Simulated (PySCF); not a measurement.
# The cost of calculations on ErH3O3

ErH3O3 has 7 atoms, and is taken here as neutral and with spin multiplicity 1. A run at the CAM-B3LYP level (90 basis functions) needed 4.5 s in PySCF, on 2 threads of an Arm Neoverse V2, building on an earlier run.

Neighbour distances: Er–O 2.03 Å, O–H 0.97 Å. Single points with forces, run with PySCF 2.14.0. Settings: Er lcecp-1-SVP with ECP57, O def2-SVP, H def2-SVP (90 functions); density fitting; 11 f electrons in the core, outside the multiplicity; started from an earlier run. Hardware for each run: 2 threads of an Arm Neoverse V2.

| Method | Energy (hartree) | HOMO–LUMO gap (eV) | Dipole (D) | Wall time |
| --- | --- | --- | --- | --- |
| BLYP | −265.67116 | 3.71 | 0.11 | 3.7 s |
| M06-L | −265.70975 | 5.36 | 0.12 | 5.5 s |
| HF | −264.15893 | 12.86 | 0.15 | 1.7 s |
| CAM-B3LYP | −265.63537 | 8.45 | 0.12 | 4.5 s |

No ratio to BLYP is drawn for M06-L or CAM-B3LYP, because of a start from an earlier run.

The CAM-B3LYP run was launched with `OMP_NUM_THREADS=2 python run.py`.

Times are wall-clock times, each measured once on a shared host, where other jobs can slow it. The results hold for the settings shown, and need not be converged.
